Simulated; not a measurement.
# How long does CCSD(T) take for C8H7?

C8H7 (SMILES C#CC1=CC=C[CH+]C1) has 15 atoms, and is taken here with a charge of +1 and with spin multiplicity 1. A run at the CCSD(T)/def2-SVP level (147 basis functions) finished in 32 s, on 4 threads of an Arm Neoverse V1. Every run below took under a minute.

Neighbour distances: C–C 1.23 to 1.49 Å, C–H 1.09 to 1.12 Å. Single points, computed with an electronic-structure code. Each one ran with 4 threads of an Arm Neoverse V1.

| Method | Basis | Energy (hartree) | Correlation energy (hartree) | Wall time | Notes |
| --- | --- | --- | --- | --- | --- |
| MP2 | def2-TZVPP (346 functions) | −308.01153 | −1.22307 | 12 s | 8 frozen orbitals |
| CCSD(T) | def2-SVP (147 functions) | −307.57076 | −1.11691 | 32 s | 8 frozen orbitals |

No cost ratio is given, since the runs differ in settings.

Another geometry was used too. Neighbour distances: C–C 1.21 to 1.47 Å, C–H 1.05 to 1.10 Å. Single point, computed with an electronic-structure code. Settings: def2-SVP (147 functions); no search from other starts. r²SCAN-D4 took 2.2 s on 4 threads of an Arm Neoverse V1. Result: energy −308.28862 hartree.

The CCSD(T)/def2-SVP run was launched with `dft run input.yaml --threads 4 --pin off --max-ram 7830MiB --events-out events.jsonl --progress --plain --runs-dir runs`.

Each time is the wall time of a single run on a host shared with other jobs, which makes it rough. The times of the program are those of a development build of December 2026. Unless noted, its times include a search for a lower state from other starts. Results belong to these settings; their convergence is not shown here.
